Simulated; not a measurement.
# NaYS2 at 2 levels of theory: results, times and hardware

The system is a crystal of composition NaYS2. A run at the r²SCAN level (8 atoms, 6×6×6 k mesh) took 16 s, on 2 threads of an Arm Neoverse V2. Every run below took under a minute.

Cell: 8 atoms, space group I4_1/amd, edges of 6.982 Å, angles of 133.2°, 133.2° and 68.3°, 22.20 Å³ per atom. Single points with forces, stress and bands on a path, computed with an electronic-structure code. Settings: a 6×6×6 k mesh; no spin polarisation. Each one ran with 2 threads of an Arm Neoverse V2.

| Method | Basis | Gap (eV) | Pressure (GPa) | Largest force (eV/Å) | Wall time |
| --- | --- | --- | --- | --- | --- |
| PBE | PAW, 420 eV | 2.09 | 0.6 | 0.026 | 5.7 s |
| r²SCAN | PAW, 500 eV | 2.51 | 0.0 | 0.001 | 16 s |

No cost ratio is given, since the runs differ in settings.

The r²SCAN run was launched with `dft run input.yaml --threads 2 --pin off --max-ram 3686MiB --backend cpu --events-out ev --progress --plain --runs-dir out`.

Times are wall-clock times, each measured once on a shared host, where other jobs can slow it. The program was a development build of December 2026, and later builds may differ in speed. Gaps are read on the k mesh, which can miss the band edges. Results belong to these settings; their convergence is not shown here.
